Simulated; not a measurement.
How long does CCSD(T) take for C4H7BCl2O?

C4H7BCl2O (SMILES COC(C)=CB(Cl)Cl) has 15 atoms, and is taken here as neutral and with spin multiplicity 1. A run at the CCSD(T)/def2-SVP level (155 basis functions) took 49 s, on 4 threads of an Arm Neoverse V1. Every run below took under a minute.

Neighbour distances include: B–Cl 1.77 to 1.78 Å, C–O 1.34 to 1.41 Å, C–C 1.37 to 1.50 Å, B–C 1.52 Å. Single points, run with an electronic-structure code. Each one ran with 4 threads of an Arm Neoverse V1.

Method   Basis                       Energy (hartree)  Correlation energy (hartree)  Wall time  Notes
MP2      def2-TZVPP (368 functions)  −1175.65779       −1.37331                      13 s       16 frozen orbitals
CCSD(T)  def2-SVP (155 functions)    −1174.87046       −1.18421                      49 s       16 frozen orbitals

No ratio is drawn from the two times, since the runs differ in settings.

Another geometry was used too. Neighbour distances include: B–Cl 1.72 to 1.74 Å, C–O 1.34 to 1.41 Å, C–C 1.36 to 1.50 Å, B–C 1.53 Å. Single point, run with an electronic-structure code. Settings: def2-SVP (155 functions); no search from other starts. r²SCAN-D4 took 2.5 s on 4 threads of an Arm Neoverse V1. Result: energy −1176.50322 hartree.

The CCSD(T)/def2-SVP run was launched with:
    dft run input.yaml --threads 4 --pin off --max-ram 7830MiB --events-out events.jsonl --progress --plain --runs-dir runs

Each time is the wall time of a single run on a shared host, where other jobs can slow it. The times of the program are those of a development build of December 2026. Unless noted, its times include a search for a lower state from other starts. Results belong to these settings; their convergence is not shown here.
